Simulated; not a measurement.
# How long does HSE06 take for Mo31HS64?

The system is a supercell of composition Mo31HS64 with a charge of −1 per cell. A run at the HSE06 level (96 atoms, 1×1×1 shifted k mesh) needed 39 s, on one NVIDIA H100 GPU and 4 threads of an AMD EPYC 7R13 (Zen 3), building on an earlier run. Every run below took under a minute.

Cell: 96 atoms, edges of 12.489, 12.489 and 12.083 Å, angles of 90°, 90° and 120°, 17.00 Å³ per atom. Single points with forces, computed with an electronic-structure code. Settings: no spin polarisation. Each run used one NVIDIA H100 GPU and 4 threads of an AMD EPYC 7R13 (Zen 3).
- PBE (plane waves to 420 eV with PAW (an earlier set); 2×2×2 shifted mesh; started from an earlier run; also populations and analysis of states): 14 s; gap 0.24 eV, largest force 0.202 eV/Å
- r²SCAN (plane waves to 500 eV with PAW (an earlier set); 1×1×1 shifted mesh): 6.3 s; gap 0.34 eV, largest force 0.301 eV/Å
- HSE06 (plane waves to 420 eV with PAW (an earlier set); 1×1×1 shifted mesh; started from an earlier run; also populations and analysis of states): 39 s; gap 0.67 eV, largest force 0.611 eV/Å

No ratio to PBE is drawn for r²SCAN or HSE06, since the runs differ in settings.

Each time is the wall time of a single run on a host shared with other jobs, which makes it rough. Other jobs may have used the GPU too. The times of the program are those of a development build of December 2026. Gaps lie between the cell's highest filled and lowest empty level on the k mesh. Results belong to these settings; their convergence is not shown here.
